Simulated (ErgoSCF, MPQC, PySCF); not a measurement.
# How long does MP2 take for CH3BrMg?

CH3BrMg (SMILES [CH3][Mg][Br]) has 6 atoms, and is taken here as neutral and with spin multiplicity 1. A run at the MP2/cc-pVDZ level (74 basis functions) took 51 s in MPQC, on 1 thread of an Intel Xeon 6975P-C (Granite Rapids), building on an earlier run.

Neighbour distances: Mg–Br 2.35 Å, Mg–C 2.07 Å, C–H 1.09 Å. Single points, computed with PySCF 2.14.0. Hardware for each run: 1 thread of an Intel Xeon at 2.7 GHz.

| Method | Basis | Energy (hartree) | HOMO–LUMO gap (eV) | Dipole (D) | Wall time | Notes |
| --- | --- | --- | --- | --- | --- | --- |
| HF | def2-SVP (79 functions) | −2811.30016 | 11.43 | 2.03 | 6.3 s | also forces |
| B3LYP | 6-31G* (75 functions) | −2813.95349 | 6.01 | 2.41 | 24 s | Cartesian functions; also forces |
| PBE0 | def2-SVP (79 functions) | −2813.34893 | 6.58 | 2.07 | 23 s | also forces |
| B2PLYP | pcseg-1 (66 functions) | −2813.28034 | – | – | 14 s | 11 frozen orbitals |
| B2PLYP | def2-TZVP (129 functions) | −2813.74224 | – | – | 25 s | 11 frozen orbitals |

With matching settings and hardware, PBE0/def2-SVP took about 3.6 times as long as HF/def2-SVP. No ratio to HF/def2-SVP is drawn for B3LYP/6-31G*, B2PLYP/pcseg-1 or B2PLYP/def2-TZVP, since the runs differ in settings.

The geometry is the same as above. Single points, computed with MPQC 2.3.1. Settings: cc-pVDZ (74 functions); started from an earlier run. Hardware for each run: 1 thread of an Intel Xeon 6975P-C (Granite Rapids).

| Method | Energy (hartree) | Correlation energy (hartree) | HOMO–LUMO gap (eV) | Wall time | Notes |
| --- | --- | --- | --- | --- | --- |
| HF | −2811.68826 | – | 11.58 | 40 s |  |
| MP2 | −2812.00000 | −0.31175 | – | 51 s | 11 frozen orbitals |

No cost ratio is given, because of a start from an earlier run.

The geometry is the same as above. Single points, computed with ErgoSCF 3.8. Settings: cc-pVDZ (74 functions). Hardware for each run: 1 thread of an Intel Xeon 6975P-C (Granite Rapids).

| Method | Energy (hartree) | Dipole (D) | Wall time |
| --- | --- | --- | --- |
| PBE | −2813.61057 | 2.12 | 1.7 min |
| HF | −2811.68826 | 2.16 | 1.9 min |

No cost ratio is given, since the runs differ in settings.

The MP2/cc-pVDZ run was launched with `mpqc run.in > run.out`.

Each time is the wall time of a single run on a shared host, where other jobs can slow it. The results hold for the settings shown, and need not be converged.
